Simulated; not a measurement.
# How long does CCSD(T) take for Si3NH9O?

Si3NH9O (SMILES O[SiH]([SiH3])N[SiH3]) has 14 atoms, and is taken here as neutral and with spin multiplicity 1. A run at the CCSD(T)/def2-TZVPP level (314 basis functions) needed 8.0 s, on one NVIDIA H100 GPU and 2 threads of an AMD EPYC 7R13 (Zen 3). Every run below took under ten seconds.

Neighbour distances include: Si–Si 2.35 Å, Si–O 1.65 Å, Si–N 1.72 to 1.73 Å, Si–H 1.48 to 1.49 Å. Single points, computed with an electronic-structure code. Each run used one NVIDIA H100 GPU and 2 threads of an AMD EPYC 7R13 (Zen 3).

| Method | Basis | Energy (hartree) | Correlation energy (hartree) | HOMO–LUMO gap (eV) | Dipole (D) | Wall time | Notes |
| --- | --- | --- | --- | --- | --- | --- | --- |
| PBE-D4 | def2-TZVPP (314 functions) | −1003.44148 | – | 5.37 | 1.31 | 4.1 s | also forces |
| r²SCAN-D4 | def2-TZVPP (314 functions) | −1003.89904 | – | 5.99 | 1.33 | 4.6 s | also forces |
| PBE0-D4 | def2-TZVPP (314 functions) | −1003.53825 | – | 7.55 | – | 5.5 s |  |
| ωB97M-V | def2-TZVPP (314 functions) | −1003.92094 | – | 11.32 | 1.34 | 7.0 s | also forces |
| ωB97X-V | def2-TZVPP (314 functions) | −1003.86837 | – | 11.89 | – | 8.0 s |  |
| B2PLYP | def2-TZVPP (314 functions) | −1003.58652 | – | – | – | 4.1 s | 17 frozen orbitals |
| MP2 | def2-QZVPP (594 functions) | −1002.47206 | −0.89419 | – | – | 9.0 s | 17 frozen orbitals |
| CCSD(T) | def2-TZVPP (314 functions) | −1002.47028 | −0.92672 | – | – | 8.0 s | 17 frozen orbitals |

No ratio to PBE-D4/def2-TZVPP is drawn for the higher levels, because of different settings or a GPU on a shared host.

The CCSD(T)/def2-TZVPP run was launched with `dft run in.yaml --threads 2 --pin off --events-out ev --progress --plain --max-ram 32768MiB --backend cuda --devices 0, --max-vram 18GiB`.

Times are wall-clock times, each measured once on a host shared with other jobs, which makes it rough. Other jobs may have used the GPU too. The times of the program are those of a development build of December 2026. Unless noted, its times include a search for a lower state from other starts. Results belong to these settings; their convergence is not shown here.
